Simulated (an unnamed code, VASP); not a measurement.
How long does r²SCAN take for CsPtH3?

The system is a periodic cell of composition CsPtH3. A relaxation of cell and atoms at the r²SCAN+rVV10 level (10 atoms, 4×8×4 k mesh) needed 80 s in the unnamed code, on 4 threads of an Arm Neoverse V1.

Starting cell: 10 atoms, edges of 7.511, 2.952 and 7.439 Å, angles of 90°, 90.1° and 90°, 16.49 Å³ per atom. Relaxation of cell and atoms, run with the unnamed code. Settings: plane waves to 500 eV with PAW; a 4×8×4 k mesh; no spin polarisation. r²SCAN+rVV10 took 80 s on 4 threads of an Arm Neoverse V1. Result: relaxed volume 16.26 Å³/atom, no gap.

The cell is the same as at the start above. Single point with forces, stress and fields on a grid, run with VASP 6.6.1. Settings: plane waves to 520 eV with PAW (Cs_sv, H, Pt); a 4×6×4 k mesh; no spin polarisation; PBEsol. Result: no gap, pressure 0.1 GPa.

The r²SCAN+rVV10 run was launched with:
    dft run input.yaml --threads 4 --pin off --max-ram 4608MiB --backend cpu --events-out ev --progress --plain --runs-dir out

Times are wall-clock times, each measured once on a host shared with other jobs, which makes it rough. The unnamed code was a development build of December 2026, and later builds may differ in speed. Results belong to these settings; their convergence is not shown here.
